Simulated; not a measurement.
# What PBE and CCSD(T) cost for MgAlH3O2

MgAlH3O2 has 7 atoms, and is taken here as neutral and with spin multiplicity 1. A run at the CCSD(T)/def2-TZVPP level (178 basis functions) took 71 s, on 2 threads of an Arm Neoverse V1. Every run below took under five minutes.

Neighbour distances include: Mg–Al 2.51 Å, Al–O 1.69 Å, Mg–O 1.97 to 2.05 Å, Al–H 1.60 Å. Single points, computed with an electronic-structure code. Settings: def2-TZVPP (178 functions). Each one ran with 2 threads of an Arm Neoverse V1.
- PBE-D4: 2.2 s; energy −594.47714 hartree
- r²SCAN-D4: 4.6 s; energy −594.76590 hartree
- B3LYP-D4: 3.2 s; energy −594.94404 hartree
- PBE0-D4: 3.0 s; energy −594.50957 hartree, HOMO–LUMO gap 3.09 eV
- ωB97M-V: 10 s; energy −594.81303 hartree
- CCSD(T) (8 frozen orbitals): 71 s; energy −593.94133 hartree, correlation energy −0.82934 hartree

At the same numerical settings on the same kind of machine, r²SCAN-D4 took about 2.1 times as long as PBE-D4, ωB97M-V about 4.6 times and CCSD(T) about 33 times.

The CCSD(T) run was launched with `dft run in.yaml --threads 2 --pin off --events-out ev --progress --plain --max-ram 4352MiB`.

Each time is the wall time of a single run on a shared host, where other jobs can slow it. The program was a development build of December 2026, and later builds may differ in speed. Unless noted, its times include a search for a lower state from other starts. The results hold for the settings shown, and need not be converged.
